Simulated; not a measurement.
# CuO at 10 levels of theory: results, times and hardware

CuO has 2 atoms, and is taken here with a charge of +1 and with spin multiplicity 3, which need not be its ground state. A run at the CCSD(T)/def2-QZVPP level (157 basis functions) took 24 s, on one NVIDIA H100 GPU and 2 threads of an AMD EPYC 7R13 (Zen 3). Every run below took under five minutes.

Neighbour distances: Cu–O 1.76 Å. Single points, run with an electronic-structure code. Settings: unrestricted.

| Method | Basis | Energy (hartree) | Correlation energy (hartree) | Wall time | Hardware | Notes |
| --- | --- | --- | --- | --- | --- | --- |
| PBE | def2-SVP (45 functions) | −1714.69200 | – | 7.5 s | 1 thread, Arm Neoverse V1 |  |
| r²SCAN | def2-SVP (45 functions) | −1714.96949 | – | 8.5 s | 1 thread, Arm Neoverse V1 |  |
| HF | def2-SVP (45 functions) | −1713.16824 | – | 1.9 s | 1 thread, Arm Neoverse V1 |  |
| B3LYP | def2-SVP (45 functions) | −1715.05829 | – | 2.5 s | 1 thread, Arm Neoverse V1 |  |
| PBE0 | def2-SVP (45 functions) | −1714.69173 | – | 2.7 s | 1 thread, Arm Neoverse V1 |  |
| ωB97M-V | def2-SVP (45 functions) | −1714.90455 | – | 9.0 s | 1 thread, Arm Neoverse V1 |  |
| B2PLYP | def2-SVP (45 functions) | −1714.61945 | – | 4.7 s | 1 thread, Arm Neoverse V1 | 10 frozen orbitals |
| RPA@PBE | def2-SVP (45 functions) | −1713.70699 | −0.62426 | 11 s | 1 thread, Arm Neoverse V1 | 10 frozen orbitals |
| CCSD(T) | def2-SVP (45 functions) | −1713.56558 | −0.39734 | 22 s | 1 thread, Arm Neoverse V1 | 10 frozen orbitals |
| CCSD(T) | def2-QZVPP (157 functions) | −1714.18248 | −0.64553 | 24 s | 1 × NVIDIA H100 + 2 threads, AMD EPYC 7R13 (Zen 3) | 10 frozen orbitals |
| CCSDT(Q) | def2-SVP (45 functions) | −1713.56581 | −0.39756 | 61 s | 1 thread, Arm Neoverse V1 | 10 frozen orbitals |

No ratio to PBE/def2-SVP is drawn for the higher levels, because of different hardware or settings or searches for a lower state. CCSDT(Q)/def2-SVP lies 0.23 millihartree below CCSD(T)/def2-SVP. The T1 diagnostic reaches 0.052, so coupled cluster is less dependable here than usual.

The CCSD(T)/def2-QZVPP run was launched with `dft run in.yaml --threads 2 --pin off --events-out ev --progress --plain --max-ram 24576MiB --backend cuda --devices 0, --max-vram 18GiB`.

Times are wall-clock times, each measured once on a host shared with other jobs, which makes it rough. Other jobs may have used the GPU too. The times of the program are those of a development build of December 2026. Unless noted, its times include a search for a lower state from other starts. Results belong to these settings; their convergence is not shown here.
